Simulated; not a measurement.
# TiMn2Si: results and run times by method

The system is a crystal of composition TiMn2Si. A relaxation of cell and atoms at the r²SCAN level (4 atoms, 14×14×14 k mesh) took 4.0 min, on 1 thread of an Arm Neoverse V1. Every run below took under five minutes.

Starting cell: 4 atoms, space group Fm-3m, edges of 4.069 Å, angles of 60°, 11.91 Å³ per atom. Relaxations of cell and atoms, computed with an electronic-structure code. Further output: populations. Settings: a 14×14×14 k mesh; spin-polarised. Each run used 1 thread of an Arm Neoverse V1.

| Method | Basis | Relaxed volume (Å³/atom) | Gap (eV) | Net moment (μB) | Wall time |
| --- | --- | --- | --- | --- | --- |
| PBE | PAW, 420 eV | 12.06 | none | 1.98 | 97 s |
| r²SCAN | PAW, 500 eV | 11.88 | none | 2.00 | 4.0 min |

No cost ratio is given, since the runs differ in settings.

The r²SCAN run was launched with `dft run input.yaml --threads 1 --pin off --max-ram 2560MiB --backend cpu --events-out ev --progress --plain --runs-dir out`.

Times are wall-clock times, each measured once on a host shared with other jobs, which makes it rough. The program was a development build of December 2026, and later builds may differ in speed. With spin, its times can include a search for a lower state. Some runs may not have reached the lowest state. The results hold for the settings shown, and need not be converged.
